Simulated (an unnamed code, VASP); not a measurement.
# GeH2 at 2 levels of theory: results, times and hardware

The system is a crystal of composition GeH2. A run at the r²SCAN level (3 atoms, 13×13×13 k mesh) finished in 4.2 min in VASP, with 1 MPI rank on an Intel Xeon (Emerald Rapids).

Cell: 3 atoms, space group Fm-3m, edges of 3.389 Å, angles of 60°, 9.17 Å³ per atom. Single point with forces and stress, run with the unnamed code. Settings: plane waves to 420 eV with PAW; a 6×6×6 k mesh; no spin polarisation; LDA, on 1 thread of an Arm Neoverse N1. Result: no gap, pressure −0.1 GPa.

Another cell: 3 atoms, space group Fm-3m, edges of 3.256 Å, angles of 60°, 8.14 Å³ per atom. Single point with fields on a grid, computed with VASP 6.6.1. Settings: plane waves to 550 eV with PAW (Ge_d, H); a 13×13×13 k mesh; no spin polarisation. r²SCAN took 4.2 min with 1 MPI rank on an Intel Xeon (Emerald Rapids). Result: no gap, pressure 12.7 GPa.

The time of r²SCAN includes a first step with PBE, which took 58 s.

Each step of the r²SCAN run was launched with `mpirun -np 1 vasp_std > vasp.out`.

Times are wall-clock times, each measured once on a shared host, where other jobs can slow it. The unnamed code was a development build of December 2026. Results belong to these settings; their convergence is not shown here.
